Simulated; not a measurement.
# Timings for TiMnCo2: PBE and r²SCAN

The system is a crystal of composition TiMnCo2. A relaxation of cell and atoms at the r²SCAN level (4 atoms, 14×14×14 k mesh) needed 2.8 min, on 1 thread of an AMD EPYC 7B13 (Zen 3). Every run below took under five minutes.

Starting cell: 4 atoms, space group Fm-3m, edges of 4.138 Å, angles of 60°, 12.52 Å³ per atom. Relaxations of cell and atoms, computed with an electronic-structure code. Further output: populations. Settings: a 14×14×14 k mesh; spin-polarised.

| Method | Basis | Relaxed volume (Å³/atom) | Gap (eV) | Net moment (μB) | Wall time | Hardware |
| --- | --- | --- | --- | --- | --- | --- |
| PBE | PAW, 420 eV | 12.46 | none | 4.94 | 2.1 min | 1 thread, Intel Xeon Platinum 8259CL (Cascade Lake) |
| r²SCAN | PAW, 500 eV | 12.51 | none | 5.01 | 2.8 min | 1 thread, AMD EPYC 7B13 (Zen 3) |

No ratio is drawn from the two times, since the runs differ in hardware and settings.

The r²SCAN run was launched with `dft run input.yaml --threads 1 --pin off --max-ram 2560MiB --backend cpu --events-out ev --progress --plain --runs-dir out`.

Times are wall-clock times, each measured once on a shared host, where other jobs can slow it. The program was a development build of December 2026, and later builds may differ in speed. With spin, its times can include a search for a lower state. Some runs may not have reached the lowest state. Results belong to these settings; their convergence is not shown here.
